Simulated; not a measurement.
# What r²SCAN and CCSD(T) cost for C5H4BrFS

C5H4BrFS (SMILES FCc1sccc1Br) has 12 atoms, and is taken here as neutral and with spin multiplicity 1. A run at the CCSD(T)/def2-SVP level (154 basis functions) needed 48 s, on 4 threads of an Arm Neoverse V2. Every run below took under a minute.

Neighbour distances include: C–Br 1.89 Å, C–S 1.72 to 1.74 Å, C–F 1.39 Å, C–C 1.37 to 1.49 Å. Single points, run with an electronic-structure code. Each one ran with 4 threads of an Arm Neoverse V2.

| Method | Basis | Energy (hartree) | Correlation energy (hartree) | Wall time | Notes |
| --- | --- | --- | --- | --- | --- |
| MP2 | def2-TZVPP (332 functions) | −3262.64812 | −1.50024 | 11 s | 20 frozen orbitals |
| CCSD(T) | def2-SVP (154 functions) | −3261.64083 | −1.28812 | 48 s | 20 frozen orbitals |

No ratio is drawn from the two times, since the runs differ in settings.

Another geometry was used too. Neighbour distances include: C–Br 1.89 Å, C–S 1.72 to 1.73 Å, C–F 1.38 Å, C–C 1.36 to 1.49 Å. Single point, computed with an electronic-structure code. Settings: def2-SVP (154 functions); no search from other starts. r²SCAN-D4 took 2.1 s on 4 threads of an Arm Neoverse V2. Result: energy −3264.26831 hartree.

The CCSD(T)/def2-SVP run was launched with `dft run input.yaml --threads 4 --pin off --max-ram 7830MiB --events-out events.jsonl --progress --plain --runs-dir runs`.

Each time is the wall time of a single run on a host shared with other jobs, which makes it rough. The program was a development build of December 2026, and later builds may differ in speed. Unless noted, its times include a search for a lower state from other starts. Results belong to these settings; their convergence is not shown here.
